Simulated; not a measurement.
# CH2Cl2GeO: results and run times by method

CH2Cl2GeO has 7 atoms, and is taken here as neutral and with spin multiplicity 1. A run at the CCSD(T)/def2-TZVPP level (222 basis functions) took 71 s, on 4 threads of an Intel Xeon at 2.8 GHz. Every run below took under five minutes.

Neighbour distances include: Ge–Cl 2.25 Å, Ge–O 2.23 Å, C–Cl 1.71 Å, C–O 1.20 Å. Single points, computed with an electronic-structure code. Each one ran with 4 threads of an Intel Xeon at 2.8 GHz.

| Method | Basis | Energy (hartree) | Correlation energy (hartree) | HOMO–LUMO gap (eV) | Dipole (D) | Wall time | Notes |
| --- | --- | --- | --- | --- | --- | --- | --- |
| BLYP-D4 | def2-TZVPP (222 functions) | −3112.08589 | – | 2.03 | – | 1.6 s |  |
| revPBE-D4 | def2-TZVPP (222 functions) | −3111.69490 | – | 2.05 | – | 1.5 s |  |
| B97M-V | def2-TZVPP (222 functions) | −3111.38176 | – | 2.48 | – | 5.5 s |  |
| r²SCAN-D4 | def2-TZVPP (222 functions) | −3111.90393 | – | 2.35 | 2.81 | 3.2 s | also forces |
| HSE06-D4 | def2-TZVPP (222 functions) | −3111.32468 | – | 3.24 | – | 2.7 s |  |
| PBE0-D4 | def2-TZVPP (222 functions) | −3111.34498 | – | 4.02 | – | 2.5 s |  |
| r²SCAN0-D4 | def2-TZVPP (222 functions) | −3111.85504 | – | 4.26 | – | 3.6 s |  |
| PBE-QIDH | def2-TZVPP (222 functions) | −3110.81910 | – | – | – | 4.2 s | 21 frozen orbitals |
| MP2 | def2-QZVPP (403 functions) | −3109.76018 | −1.33754 | – | – | 14 s | 21 frozen orbitals |
| RPA@PBE | def2-TZVPP (222 functions) | −3109.86301 | −1.59831 | – | – | 3.3 s | 21 frozen orbitals |
| CCSD(T) | def2-TZVPP (222 functions) | −3109.43837 | −1.08850 | – | – | 71 s | 21 frozen orbitals |

At the same numerical settings on the same kind of machine, PBE-QIDH/def2-TZVPP took about 2.7 times as long as BLYP-D4/def2-TZVPP, RPA@PBE/def2-TZVPP about 2.1 times and CCSD(T)/def2-TZVPP about 46 times. No ratio to BLYP-D4/def2-TZVPP is drawn for r²SCAN-D4/def2-TZVPP or MP2/def2-QZVPP, since the runs differ in settings.

The CCSD(T)/def2-TZVPP run was launched with `dft run in.yaml --threads 4 --pin off --events-out ev --progress --plain --max-ram 10444MiB`.

Times are wall-clock times, each measured once on a host shared with other jobs, which makes it rough. The times of the program are those of a development build of December 2026. Unless noted, its times include a search for a lower state from other starts. Results belong to these settings; their convergence is not shown here.
